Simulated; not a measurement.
# Timings for Ti2S6: PBE, PBE0 and more

Ti2S6 has 8 atoms, and is taken here as neutral and with spin multiplicity 1. A run at the PBE0-D4/def2-TZVP level (312 basis functions) needed 16 s, on 4 threads of an Arm Neoverse V2, building on an earlier run. Every run below took under a minute.

Neighbour distances: Ti–Ti 2.95 Å, Ti–S 2.04 to 2.52 Å, S–S 2.09 to 2.12 Å. Single points, run with an electronic-structure code. Settings: def2-TZVP (312 functions); no search from other starts; started from an earlier run. Each one ran with 4 threads of an Arm Neoverse V2.
- PBE-D4 (also forces): 8.0 s; energy −4087.09215 hartree, HOMO–LUMO gap 1.27 eV, dipole 2.34 D
- r²SCAN-D4: 16 s; energy −4088.30178 hartree, HOMO–LUMO gap 1.50 eV
- PBE0-D4: 16 s; energy −4087.26093 hartree, HOMO–LUMO gap 2.97 eV

No ratio to PBE-D4 is drawn for r²SCAN-D4 or PBE0-D4, since the runs differ in settings.

The PBE0-D4 run was launched with `dft run in.yaml --threads 4 --pin off --events-out ev --progress --plain --max-ram 6963MiB`.

Each time is the wall time of a single run on a host shared with other jobs, which makes it rough. The times of the program are those of a development build of December 2026. The results hold for the settings shown, and need not be converged.
